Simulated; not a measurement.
# How long does PBE0 take for C4H10F3NZr?

C4H10F3NZr has 19 atoms, and is taken here with a charge of +1 and with spin multiplicity 2. A run at the PBE0-D4/def2-TZVP level (348 basis functions) took 22 s, on 4 threads of an Arm Neoverse V2, building on an earlier run. Every run below took under a minute.

Neighbour distances include: Zr–F 1.88 Å, Zr–N 2.23 Å, C–N 1.44 to 1.45 Å, C–C 1.52 to 1.54 Å. Single points, computed with an electronic-structure code. Settings: def2-TZVP (348 functions); unrestricted; no search from other starts; core potential; started from an earlier run. Each run used 4 threads of an Arm Neoverse V2.

| Method | Energy (hartree) | Wall time |
| --- | --- | --- |
| PBE-D4 | −559.45776 | 10 s |
| PBE0-D4 | −559.44693 | 22 s |

No ratio is drawn from the two times, because of a start from an earlier run.

The PBE0-D4 run was launched with `dft run in.yaml --threads 4 --pin off --events-out ev --progress --plain --max-ram 4787MiB`.

Each time is the wall time of a single run on a shared host, where other jobs can slow it. The program was a development build of December 2026, and later builds may differ in speed. Results belong to these settings; their convergence is not shown here.
